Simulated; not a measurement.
# How long does CCSD(T) take for CH5FGaSi?

CH5FGaSi (SMILES C[SiH2][Ga+][F]) has 9 atoms, and is taken here with a charge of +1 and with spin multiplicity 1. A run at the CCSD(T)/def2-SVP level (103 basis functions) finished in 3.9 s, on 2 threads of an Intel Xeon 6975P-C (Granite Rapids). Every run below took under ten seconds.

Neighbour distances include: Ga–Si 2.47 Å, Ga–F 1.71 Å, Si–C 1.85 Å, Si–H 1.49 Å. Single points, run with an electronic-structure code. Hardware for each run: 2 threads of an Intel Xeon 6975P-C (Granite Rapids).

| Method | Basis | Energy (hartree) | Correlation energy (hartree) | Wall time | Notes |
| --- | --- | --- | --- | --- | --- |
| MP2 | def2-TZVPP (222 functions) | −2353.02131 | −0.74708 | 2.6 s | 16 frozen orbitals |
| CCSD(T) | def2-SVP (103 functions) | −2352.41381 | −0.66676 | 3.9 s | 16 frozen orbitals |

No ratio is drawn from the two times, since the runs differ in settings.

Another geometry was used too. Neighbour distances include: Ga–Si 2.57 Å, Ga–F 1.79 Å, Si–C 1.90 Å, Si–H 1.49 Å. Single point, computed with an electronic-structure code. Settings: def2-TZVPD (219 functions). PBE0 took 2.5 s on 2 threads of an Intel Xeon 6975P-C (Granite Rapids). Result: energy −2354.59644 hartree.

Another geometry was used too. Neighbour distances include: Ga–Si 2.85 Å, Ga–F 1.74 Å, Si–C 1.88 Å, Si–H 1.47 Å. Single point, run with an electronic-structure code. Settings: def2-SVP (103 functions); no search from other starts. r²SCAN-D4 took 0.80 s on 2 threads of an Intel Xeon 6975P-C (Granite Rapids). Result: energy −2354.51689 hartree, HOMO–LUMO gap 4.73 eV.

The CCSD(T)/def2-SVP run was launched with `dft run input.yaml --threads 2 --pin off --max-ram 4350MiB --events-out events.jsonl --progress --plain --runs-dir runs`.

Each time is the wall time of a single run on a host shared with other jobs, which makes it rough. The program was a development build of December 2026, and later builds may differ in speed. Unless noted, its times include a search for a lower state from other starts. Results belong to these settings; their convergence is not shown here.
